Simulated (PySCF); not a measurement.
# How long does PBE0 take for C4H11BO?

C4H11BO (SMILES COCB(C)C) has 17 atoms, and is taken here as neutral and with spin multiplicity 1. A TDDFT calculation at the PBE0/def2-SVPD level (211 basis functions) finished in 40 s in PySCF, on 1 thread of an Intel Xeon Platinum 8259CL (Cascade Lake).

Neighbour distances: C–O 1.40 to 1.42 Å, B–C 1.57 to 1.59 Å, C–H 1.09 to 1.11 Å. TDDFT calculations with polarisability, computed with PySCF 2.14.0 (with in-house routines). Settings: density fitting. Hardware for each run: 1 thread of an Intel Xeon Platinum 8259CL (Cascade Lake).

| Method | Basis | Lowest singlet excitation (eV) | HOMO–LUMO gap (eV) | Wall time | Notes |
| --- | --- | --- | --- | --- | --- |
| LDA | pcSseg-0 (76 functions) | 4.01 | 3.89 | 8.0 s | 6 singlets and 5 triplets; Tamm–Dancoff |
| PBE0 | def2-SVPD (211 functions) | 5.84 | 7.03 | 40 s | 6 singlets and 2 triplets; also fields on a grid |

No cost ratio is given, since the runs differ in settings.

Each time is the wall time of a single run on a host shared with other jobs, which makes it rough. The results hold for the settings shown, and need not be converged.
